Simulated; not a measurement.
C2H7CuSi at 2 levels of theory: results, times and hardware

C2H7CuSi has 11 atoms, and is taken here as neutral and with spin multiplicity 1. A run at the r²SCAN-D4/def2-SVP level (112 basis functions) needed 1.1 s, on 2 threads of an Intel Xeon 6975P-C (Granite Rapids). Every run below took under ten seconds.

Neighbour distances include: Cu–C 1.81 Å, Si–C 1.94 Å, C–C 1.27 Å, Cu–H 1.51 Å. No bond of normal length joins C2H5CuSi, H and H, which come within 0.78 Å. Single points, computed with an electronic-structure code. Each one ran with 2 threads of an Intel Xeon 6975P-C (Granite Rapids).

Method     Basis                     Energy (hartree)  HOMO–LUMO gap (eV)  Wall time  Notes
r²SCAN-D4  def2-SVP (112 functions)  −2009.81238       1.50                1.1 s      no search from other starts
HF         STO-3G (44 functions)     −1984.66681       –                   1.1 s

No ratio is drawn from the two times, since the runs differ in settings.

The r²SCAN-D4/def2-SVP run was launched with:
    dft run input.yaml --threads 2 --pin off --max-ram 4350MiB --events-out events.jsonl --progress --plain --runs-dir runs

Times are wall-clock times, each measured once on a host shared with other jobs, which makes it rough. The times of the program are those of a development build of December 2026. Unless noted, its times include a search for a lower state from other starts. The results hold for the settings shown, and need not be converged.
